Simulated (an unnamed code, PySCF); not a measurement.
C6H8O at 4 levels of theory: results, times and hardware

C6H8O (SMILES COC1=CCC=C1) has 15 atoms, and is taken here as neutral and with spin multiplicity 1. A run at the MP2/def2-TZVPP level (329 basis functions) finished in 56 s in the unnamed code, on 2 threads of an Intel Xeon at 2.5 GHz (Skylake/Cascade Lake).

Neighbour distances: C–O 1.34 to 1.40 Å, C–C 1.35 to 1.50 Å, C–H 1.09 to 1.11 Å. Single points, computed with the unnamed code. Each one ran with 2 threads of an Intel Xeon at 2.5 GHz (Skylake/Cascade Lake).

Method   Basis                       Energy (hartree)  Correlation energy (hartree)  Wall time  Notes
MP2      def2-TZVPP (329 functions)  −308.00203        −1.20772                      56 s       7 frozen orbitals
CCSD(T)  def2-SVP (138 functions)    −307.52826        −1.07885                      96 s       7 frozen orbitals

No cost ratio is given, since the runs differ in settings.

Neighbour distances: C–O 1.34 to 1.40 Å, C–C 1.35 to 1.50 Å, C–H 1.09 to 1.11 Å. NMR calculation, run with PySCF 2.14.0 (with in-house routines). Settings: pcSseg-2 (364 functions); density fitting; CAM-B3LYP on 1 thread of an Intel Xeon Platinum 8488C (Sapphire Rapids). Result: mean C shielding 69.5 ppm, mean H shielding 26.88 ppm, HOMO–LUMO gap 8.08 eV.

Another geometry was used too. Neighbour distances: C–O 1.36 to 1.41 Å, C–C 1.34 to 1.49 Å, C–H 1.07 to 1.10 Å. Single point, computed with the unnamed code. Settings: def2-SVP (138 functions); no search from other starts. r²SCAN-D4 took 7.5 s on 2 threads of an Intel Xeon at 2.5 GHz (Skylake/Cascade Lake). Result: energy −308.21510 hartree, HOMO–LUMO gap 3.72 eV.

The MP2/def2-TZVPP run was launched with:
    dft run input.yaml --threads 2 --pin off --max-ram 5220MiB --events-out events.jsonl --progress --plain --runs-dir runs

Times are wall-clock times, each measured once on a shared host, where other jobs can slow it. The unnamed code was a development build of December 2026, and later builds may differ in speed. Unless noted, its times include a search for a lower state from other starts. Results belong to these settings; their convergence is not shown here.
